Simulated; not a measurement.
# Si3PH5 at 2 levels of theory: results, times and hardware

Si3PH5 (SMILES [SiH]1=[SiH]P[SiH2]1) has 9 atoms, and is taken here as neutral and with spin multiplicity 1. A run at the r²SCAN-D4/def2-SVP level (97 basis functions) took 1.8 s, on 2 threads of an Arm Neoverse V1.

Neighbour distances: Si–P 2.23 to 2.27 Å, Si–Si 2.31 to 2.36 Å, P–H 1.37 Å, Si–H 1.47 to 1.50 Å. Single points, computed with an electronic-structure code. Each one ran with 2 threads of an Arm Neoverse V1.

| Method | Basis | Energy (hartree) | Wall time | Notes |
| --- | --- | --- | --- | --- |
| r²SCAN-D4 | def2-SVP (97 functions) | −1212.28660 | 1.8 s | no search from other starts |
| HF | STO-3G (41 functions) | −1196.52808 | 0.18 s |  |

No cost ratio is given, since the runs differ in settings.

The r²SCAN-D4/def2-SVP run was launched with `dft run input.yaml --threads 2 --pin off --max-ram 4350MiB --events-out events.jsonl --progress --plain --runs-dir runs`.

Each time is the wall time of a single run on a shared host, where other jobs can slow it. The times of the program are those of a development build of December 2026. Unless noted, its times include a search for a lower state from other starts. The results hold for the settings shown, and need not be converged.
